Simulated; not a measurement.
# C4H5NO2 at 2 levels of theory: results, times and hardware

C4H5NO2 (SMILES COc1ccno1) has 12 atoms, and is taken here as neutral and with spin multiplicity 1. A run at the r²SCAN-D4/def2-SVP level (123 basis functions) took 2.6 s, on 2 threads of an Intel Xeon at 2.7 GHz. Every run below took under ten seconds.

Neighbour distances include: N–O 1.36 Å, C–O 1.33 to 1.41 Å, C–N 1.30 Å, C–C 1.37 to 1.41 Å. Single points, computed with an electronic-structure code. Each one ran with 2 threads of an Intel Xeon at 2.7 GHz.

| Method | Basis | Energy (hartree) | Wall time | Notes |
| --- | --- | --- | --- | --- |
| r²SCAN-D4 | def2-SVP (123 functions) | −360.09831 | 2.6 s | no search from other starts |
| HF | STO-3G (40 functions) | −353.91026 | 0.73 s |  |

No cost ratio is given, since the runs differ in settings.

The r²SCAN-D4/def2-SVP run was launched with `dft run input.yaml --threads 2 --pin off --max-ram 4350MiB --events-out events.jsonl --progress --plain --runs-dir runs`.

Each time is the wall time of a single run on a shared host, where other jobs can slow it. The program was a development build of December 2026, and later builds may differ in speed. Unless noted, its times include a search for a lower state from other starts. Results belong to these settings; their convergence is not shown here.
